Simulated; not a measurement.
# LiBSiH2I: results and run times by method

LiBSiH2I has 6 atoms, and is taken here with a charge of +1 and with spin multiplicity 1. A run at the r²SCAN-D4/def2-SVP level (77 basis functions) finished in 4.8 s, on 1 thread of an Intel Xeon at 2.5 GHz (Skylake/Cascade Lake).

Neighbour distances include: Si–I 2.83 Å, B–I 2.42 Å, Li–I 2.72 Å, B–Si 1.97 Å. Single points, computed with an electronic-structure code. Each run used 1 thread of an Intel Xeon at 2.5 GHz (Skylake/Cascade Lake).

| Method | Basis | Energy (hartree) | Wall time | Notes |
| --- | --- | --- | --- | --- |
| r²SCAN-D4 | def2-SVP (77 functions) | −620.47080 | 4.8 s | no search from other starts; core potential |
| HF | STO-3G (48 functions) | −7169.04778 | 1.9 s |  |

No ratio is drawn from the two times, since the runs differ in settings.

The r²SCAN-D4/def2-SVP run was launched with `dft run input.yaml --threads 1 --pin off --max-ram 2610MiB --events-out events.jsonl --progress --plain --runs-dir runs`.

Each time is the wall time of a single run on a shared host, where other jobs can slow it. The program was a development build of December 2026, and later builds may differ in speed. Unless noted, its times include a search for a lower state from other starts. The results hold for the settings shown, and need not be converged.
